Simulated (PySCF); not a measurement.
# Timings for C7H9OP: mPW1PW91 and PBE0

C7H9OP (SMILES C#CP(=O)(C=C)C=CC) has 18 atoms, and is taken here as neutral and with spin multiplicity 1. An NMR calculation at the PBE0/pcSseg-1 level (205 basis functions) finished in 31 s in PySCF, on 1 thread of an Arm Neoverse V2. Every run below took under a minute.

Neighbour distances: P–O 1.50 Å, C–P 1.78 to 1.80 Å, C–C 1.21 to 1.49 Å, C–H 1.08 to 1.10 Å. NMR calculations, run with PySCF 2.14.0 (with in-house routines). Settings: pcSseg-1 (205 functions); density fitting. Each run used 1 thread of an Arm Neoverse V2.
- PBE0 (continuum solvent, dichloromethane): 31 s; mean C shielding 73.2 ppm, mean H shielding 26.50 ppm, HOMO–LUMO gap 6.85 eV
- mPW1PW91: 29 s; mean C shielding 73.1 ppm, mean H shielding 26.76 ppm, HOMO–LUMO gap 6.85 eV

No ratio is drawn from the two times, since the runs differ in settings.

Each time is the wall time of a single run on a host shared with other jobs, which makes it rough. Results belong to these settings; their convergence is not shown here.
